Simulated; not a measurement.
How long does r²SCAN take for MgY2?

The system is a crystal of composition MgY2. A run at the r²SCAN level (6 atoms, 8×8×8 k mesh) took 1.9 min, on 2 threads of an Arm Neoverse N1. Every run below took under five minutes.

Cell: 6 atoms, space group Cmcm, edges of 5.236, 5.237 and 6.917 Å, angles of 112.2°, 90° and 90°, 29.26 Å³ per atom. Single points with forces, stress, Bader charges and fields on a grid, run with an electronic-structure code. Settings: plane waves to 500 eV with PAW; an 8×8×8 k mesh; no spin polarisation. Each one ran with 2 threads of an Arm Neoverse N1.

Method  Gap (eV)  Pressure (GPa)  Largest force (eV/Å)  Wall time
PBE     none      0.1             0.099                 84 s
r²SCAN  none      0.7             0.151                 1.9 min

No cost ratio is given, since the runs differ in settings.

The r²SCAN run was launched with:
    dft run input.yaml --threads 2 --pin off --max-ram 4096MiB --backend cpu --events-out ev --progress --plain --runs-dir out

Each time is the wall time of a single run on a host shared with other jobs, which makes it rough. The program was a development build of December 2026, and later builds may differ in speed. Results belong to these settings; their convergence is not shown here.
